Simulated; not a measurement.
# How long does CCSD(T) take for SiSbNO?

SiSbNO (SMILES [N]1=[Si]2[O][Sb]12) has 4 atoms, and is taken here as neutral and with spin multiplicity 1. A run at the CCSD(T)/def2-TZVPP level (154 basis functions) finished in 2.1 min, on 1 thread of an Intel Xeon at 2.5 GHz (Skylake/Cascade Lake). Every run below took under five minutes.

Neighbour distances include: Si–Sb 2.71 Å, Sb–O 2.05 Å, Sb–N 1.94 Å, Si–O 1.73 Å. Single points, computed with an electronic-structure code. Settings: core potential. Hardware for each run: 1 thread of an Intel Xeon at 2.5 GHz (Skylake/Cascade Lake).
- PBE0 (def2-TZVPD, 176 functions; also forces): 15 s; energy −659.51350 hartree, HOMO–LUMO gap 2.75 eV, dipole 3.83 D
- CCSD(T) (def2-TZVPP, 154 functions; 11 frozen orbitals): 2.1 min; energy −658.44564 hartree, correlation energy −0.91239 hartree

No ratio is drawn from the two times, since the runs differ in settings.

Another geometry was used too. Neighbour distances include: Si–Sb 2.71 Å, Sb–O 2.00 Å, Sb–N 1.89 Å, Si–O 1.70 Å. Single point, run with an electronic-structure code. Settings: def2-SVP (72 functions); no search from other starts; core potential. r²SCAN-D4 took 2.7 s on 1 thread of an Intel Xeon at 2.5 GHz (Skylake/Cascade Lake). Result: energy −659.48155 hartree, HOMO–LUMO gap 1.14 eV.

The CCSD(T)/def2-TZVPP run was launched with `dft run input.yaml --threads 1 --pin off --max-ram 2610MiB --events-out events.jsonl --progress --plain --runs-dir runs`.

Times are wall-clock times, each measured once on a shared host, where other jobs can slow it. The program was a development build of December 2026, and later builds may differ in speed. Unless noted, its times include a search for a lower state from other starts. The results hold for the settings shown, and need not be converged.
